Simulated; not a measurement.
# The cost of calculations on AlSiN2H

AlSiN2H (SMILES [AlH]1[N]2[Si][N]12) has 5 atoms, and is taken here as neutral and with spin multiplicity 3, which need not be its ground state. A run at the r²SCAN-D4/def2-SVP level (69 basis functions) needed 9.3 s, on 1 thread of an AMD EPYC (Zen 3). Every run below took under ten seconds.

Neighbour distances: Si–N 1.74 Å, Al–N 1.89 Å, N–N 1.40 Å, Al–H 1.58 Å. Single points, computed with an electronic-structure code. Settings: unrestricted. Each run used 1 thread of an AMD EPYC (Zen 3).

| Method | Basis | Energy (hartree) | Wall time | Notes |
| --- | --- | --- | --- | --- |
| r²SCAN-D4 | def2-SVP (69 functions) | −641.55652 | 9.3 s | no search from other starts |
| HF | STO-3G (29 functions) | −632.60164 | 2.3 s |  |

No cost ratio is given, since the runs differ in settings. A busy host probably lengthened the run of HF/STO-3G.

The r²SCAN-D4/def2-SVP run was launched with `dft run input.yaml --threads 1 --pin off --max-ram 2610MiB --events-out events.jsonl --progress --plain --runs-dir runs`.

Times are wall-clock times, each measured once on a shared host, where other jobs can slow it. The program was a development build of December 2026, and later builds may differ in speed. Unless noted, its times include a search for a lower state from other starts. The results hold for the settings shown, and need not be converged.
